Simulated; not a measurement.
# CH2CaSi: results and run times by method

CH2CaSi (SMILES C#[Si][CaH]) has 5 atoms, and is taken here as neutral and with spin multiplicity 1. A run at the r²SCAN-D4/def2-SVP level (66 basis functions) needed 6.7 s, on 1 thread of an Intel Xeon at 2.5 GHz (Skylake/Cascade Lake). Every run below took under ten seconds.

Neighbour distances: Ca–Si 2.72 Å, Si–C 1.70 Å, Ca–H 1.85 Å, C–H 1.07 Å. Single points, computed with an electronic-structure code. Each one ran with 1 thread of an Intel Xeon at 2.5 GHz (Skylake/Cascade Lake).

| Method | Basis | Energy (hartree) | Wall time | Notes |
| --- | --- | --- | --- | --- |
| r²SCAN-D4 | def2-SVP (66 functions) | −1005.94516 | 6.7 s | no search from other starts |
| HF | STO-3G (29 functions) | −993.85156 | 2.9 s |  |

No cost ratio is given, since the runs differ in settings. A busy host probably lengthened the runs of r²SCAN-D4/def2-SVP and HF/STO-3G.

The r²SCAN-D4/def2-SVP run was launched with `dft run input.yaml --threads 1 --pin off --max-ram 2610MiB --events-out events.jsonl --progress --plain --runs-dir runs`.

Times are wall-clock times, each measured once on a host shared with other jobs, which makes it rough. The times of the program are those of a development build of December 2026. Unless noted, its times include a search for a lower state from other starts. The results hold for the settings shown, and need not be converged.
